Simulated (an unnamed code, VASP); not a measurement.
# The cost of calculations on PdS2

The system is a crystal of composition PdS2. A run at the HSE06 level (3 atoms, 4×4×4 k mesh) needed 26 min in VASP, with 1 MPI rank on an AMD EPYC (Zen 5).

Cell: 3 atoms, space group R3m, edges of 5.281 Å, angles of 38.1°, 16.76 Å³ per atom. Single points with forces and stress, computed with VASP 6.6.1. Settings: no spin polarisation.
- PBE (plane waves to 500 eV with PAW (Pd, S); 4×4×4 mesh): 28 s with 1 MPI rank on an Intel Xeon Platinum 8481C (Sapphire Rapids); no gap, pressure 2.8 GPa, largest force 0.277 eV/Å
- r²SCAN (plane waves to 550 eV with PAW (Pd, S); 6×6×6 mesh): 2.3 min with 1 MPI rank on an AMD EPYC (Zen 5); no gap, pressure 1.5 GPa, largest force 0.245 eV/Å
- HSE06 (plane waves to 400 eV with PAW (Pd, S); 4×4×4 mesh): 26 min with 1 MPI rank on an AMD EPYC (Zen 5); no gap, pressure −1.9 GPa, largest force 0.357 eV/Å

No ratio to PBE is drawn for r²SCAN or HSE06, since the runs differ in hardware and settings. The times of r²SCAN and HSE06 include a first step with PBE, which took 34 s and 16 s.

Starting cell: 3 atoms, space group R3m, edges of 5.226 Å, angles of 37.8°, 16.03 Å³ per atom. Relaxation of cell and atoms, computed with the unnamed code. Settings: plane waves to 500 eV with PAW; an 8×8×8 k mesh; no spin polarisation; r²SCAN+rVV10. Result: relaxed volume 20.01 Å³/atom, no gap.

Each step of the HSE06 run was launched with `mpirun -np 1 vasp_std > vasp.out`.

Each time is the wall time of a single run on a shared host, where other jobs can slow it. The 4×4×4 mesh is coarse, and a denser one would cost more. Results belong to these settings; their convergence is not shown here.
